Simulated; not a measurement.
# CuSiNH6 at 3 levels of theory: results, times and hardware

CuSiNH6 has 9 atoms, and is taken here as neutral and with spin multiplicity 3, which need not be its ground state. A run at the PBE0-D4/def2-TZVP level (149 basis functions) needed 3.4 s, on 4 threads of an Intel Xeon at 2.6 GHz. Every run below took under ten seconds.

Neighbour distances: Cu–Si 2.27 Å, Cu–N 2.01 Å, Si–H 1.50 Å, N–H 1.01 Å. Single points, computed with an electronic-structure code. Settings: def2-TZVP (149 functions); unrestricted; no search from other starts. Each run used 4 threads of an Intel Xeon at 2.6 GHz.
- PBE-D4 (started from an earlier run): 2.2 s; energy −1987.82733 hartree
- r²SCAN-D4 (started from an earlier run): 8.0 s; energy −1988.21440 hartree
- PBE0-D4: 3.4 s; energy −1987.85112 hartree

No ratio to PBE-D4 is drawn for r²SCAN-D4 or PBE0-D4, because of different settings or a start from an earlier run.

The PBE0-D4 run was launched with `dft run in.yaml --threads 4 --pin off --events-out ev --progress --plain --max-ram 3916MiB`.

Times are wall-clock times, each measured once on a host shared with other jobs, which makes it rough. The program was a development build of December 2026, and later builds may differ in speed. The results hold for the settings shown, and need not be converged.
